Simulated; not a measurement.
# CoGe2 at 4 levels of theory: results, times and hardware

The system is a crystal of composition CoGe2. A run at the HSE06 level (12 atoms, 4×4×4 k mesh) finished in 63 s, on 8 threads of an Intel Xeon 6975P-C (Granite Rapids).

Cell: 12 atoms, space group Cmce, edges of 6.061, 6.061 and 5.595 Å, angles of 90°, 90° and 54.9°, 14.01 Å³ per atom. Single points with forces and stress, run with an electronic-structure code. Settings: no spin polarisation. Hardware for each run: 8 threads of an Intel Xeon 6975P-C (Granite Rapids).

| Method | Basis | k mesh | Gap (eV) | Pressure (GPa) | Largest force (eV/Å) | Wall time |
| --- | --- | --- | --- | --- | --- | --- |
| PBEsol | PAW (an earlier set), 420 eV | 12×12×10 | none | 0.0 | 0.017 | 22 s |
| r²SCAN | PAW (an earlier set), 500 eV | 8×8×6 | none | 1.0 | 0.080 | 16 s |
| HSE06 | PAW (an earlier set), 420 eV | 4×4×4 | none | −1.2 | 0.176 | 63 s |

No ratio to PBEsol is drawn for r²SCAN or HSE06, since the runs differ in settings.

Starting cell: 12 atoms, space group Cmce, edges of 6.083, 6.083 and 5.600 Å, angles of 90°, 90° and 54.8°, 14.11 Å³ per atom. Relaxations of cell and atoms, computed with an electronic-structure code. Settings: an 8×8×6 k mesh.

| Method | Basis | Relaxed volume (Å³/atom) | Gap (eV) | Wall time | Hardware | Notes |
| --- | --- | --- | --- | --- | --- | --- |
| PBE | PAW (an earlier set), 420 eV | 14.65 | none | 75 s | 8 threads, Intel Xeon Platinum 8259CL (Cascade Lake) | no spin polarisation |
| r²SCAN | PAW, 500 eV | 14.12 | none | 21 min | 2 threads, Arm Neoverse V2 | spin-polarised; also populations |

No ratio is drawn from the two times, since the runs differ in hardware and settings.

The HSE06 run was launched with `dft run input.yaml --threads 8 --pin off --max-ram 22528MiB --backend cpu --events-out ev --progress --plain --runs-dir out`.

Times are wall-clock times, each measured once on a shared host, where other jobs can slow it. The program was a development build of December 2026, and later builds may differ in speed. With spin, its times can include a search for a lower state. Some runs may not have reached the lowest state. Results belong to these settings; their convergence is not shown here.
